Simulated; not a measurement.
# C4H4N2: results and run times by method

C4H4N2 has 10 atoms, and is taken here as neutral and with spin multiplicity 1. A run at the CCSD(T)/def2-TZVPP level (242 basis functions) finished in 1.7 min, on 4 threads of an AMD EPYC 7B13 (Zen 3).

Neighbour distances: C–N 1.28 to 1.39 Å, C–C 1.33 to 1.86 Å, C–H 1.08 to 1.09 Å. Single points, run with an electronic-structure code. Each one ran with 4 threads of an AMD EPYC 7B13 (Zen 3).

| Method | Basis | Energy (hartree) | Correlation energy (hartree) | HOMO–LUMO gap (eV) | Dipole (D) | Wall time | Notes |
| --- | --- | --- | --- | --- | --- | --- | --- |
| LDA | def2-TZVPP (242 functions) | −261.98956 | – | 1.59 | – | 1.1 s |  |
| BLYP-D4 | def2-TZVPP (242 functions) | −264.21453 | – | 1.62 | – | 1.6 s |  |
| B97M-V | def2-TZVPP (242 functions) | −264.27121 | – | 2.15 | – | 6.0 s |  |
| r²SCAN-D4 | def2-TZVPP (242 functions) | −264.13293 | – | 2.01 | 2.20 | 3.3 s | also forces |
| HSE06-D4 | def2-TZVPP (242 functions) | −263.95963 | – | 2.96 | – | 2.3 s |  |
| PBE0-D4 | def2-TZVPP (242 functions) | −263.97378 | – | 3.75 | – | 2.1 s |  |
| ωB97X-V | def2-TZVPP (242 functions) | −264.19314 | – | 8.33 | – | 5.0 s |  |
| PBE-QIDH | def2-TZVPP (242 functions) | −263.91778 | – | – | – | 5.0 s | 6 frozen orbitals |
| MP2 | def2-QZVPP (462 functions) | −263.73295 | −1.10148 | – | – | 19 s | 6 frozen orbitals |
| RPA@PBE | def2-TZVPP (242 functions) | −264.16875 | −1.61647 | – | – | 4.8 s | 6 frozen orbitals |
| CCSD(T) | def2-TZVPP (242 functions) | −263.72186 | −1.10196 | – | – | 1.7 min | 6 frozen orbitals |

With matching settings and hardware, PBE-QIDH/def2-TZVPP took about 4.7 times as long as LDA/def2-TZVPP, RPA@PBE/def2-TZVPP about 4.5 times and CCSD(T)/def2-TZVPP about 98 times. No ratio to LDA/def2-TZVPP is drawn for r²SCAN-D4/def2-TZVPP or MP2/def2-QZVPP, since the runs differ in settings.

The CCSD(T)/def2-TZVPP run was launched with `dft run in.yaml --threads 4 --pin off --events-out ev --progress --plain --max-ram 10444MiB`.

Times are wall-clock times, each measured once on a shared host, where other jobs can slow it. The program was a development build of December 2026, and later builds may differ in speed. Unless noted, its times include a search for a lower state from other starts. The results hold for the settings shown, and need not be converged.
